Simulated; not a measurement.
# Timings for Na6Sb: PBE, PBE0 and more

Na6Sb has 7 atoms, and is taken here with a charge of −1 and with spin multiplicity 1. A run at the PBE0-D4/def2-TZVPD level (266 basis functions) needed 9.5 s, on 4 threads of an Intel Xeon 6975P-C (Granite Rapids). Every run below took under ten seconds.

Neighbour distances: Na–Sb 3.01 to 3.06 Å, Na–Na 3.39 to 3.52 Å. Single points, run with an electronic-structure code. Settings: def2-TZVPD (266 functions); no search from other starts; core potential. Hardware for each run: 4 threads of an Intel Xeon 6975P-C (Granite Rapids).
- LDA (started from an earlier run): 2.9 s; energy −1208.73030 hartree, HOMO–LUMO gap 0.21 eV
- PBE-D4 (started from an earlier run): 4.6 s; energy −1213.46137 hartree, HOMO–LUMO gap 0.23 eV
- PBE0-D4: 9.5 s; energy −1213.55180 hartree, HOMO–LUMO gap 0.94 eV

No ratio to PBE-D4 is drawn for PBE0-D4, since the runs differ in settings. The highest filled level lies above zero in at least one run, where the extra charge is then held only by the finite basis.

The PBE0-D4 run was launched with `dft run in.yaml --threads 4 --pin off --events-out ev --progress --plain --max-ram 8704MiB`.

Times are wall-clock times, each measured once on a host shared with other jobs, which makes it rough. The program was a development build of December 2026, and later builds may differ in speed. Results belong to these settings; their convergence is not shown here.
